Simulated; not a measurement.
# C2H2SSi: results and run times by method

C2H2SSi has 6 atoms, and is taken here as neutral and with spin multiplicity 1. A run at the CCSD(T)/def2-TZVPP level (174 basis functions) took 29 s, on 2 threads of an Arm Neoverse V1. Every run below took under a minute.

Neighbour distances include: C–S 1.73 Å, Si–C 1.68 Å, C–C 1.33 Å, S–H 1.34 Å. Single points, computed with an electronic-structure code. Settings: def2-TZVPP (174 functions). Each one ran with 2 threads of an Arm Neoverse V1.

| Method | Energy (hartree) | Correlation energy (hartree) | HOMO–LUMO gap (eV) | Wall time | Notes |
| --- | --- | --- | --- | --- | --- |
| PBE-D4 | −764.63610 | – | – | 1.9 s |  |
| r²SCAN-D4 | −764.94250 | – | – | 3.6 s |  |
| B3LYP-D4 | −765.09314 | – | – | 2.7 s |  |
| PBE0-D4 | −764.68870 | – | 3.38 | 2.6 s |  |
| ωB97M-V | −764.97178 | – | – | 8.0 s |  |
| CCSD(T) | −763.94806 | −0.64951 | – | 29 s | 12 frozen orbitals |

On like hardware and at like settings, r²SCAN-D4 took about 2.0 times as long as PBE-D4, ωB97M-V about 4.3 times and CCSD(T) about 16 times.

The CCSD(T) run was launched with `dft run in.yaml --threads 2 --pin off --events-out ev --progress --plain --max-ram 4352MiB`.

Times are wall-clock times, each measured once on a shared host, where other jobs can slow it. The times of the program are those of a development build of December 2026. Unless noted, its times include a search for a lower state from other starts. The results hold for the settings shown, and need not be converged.
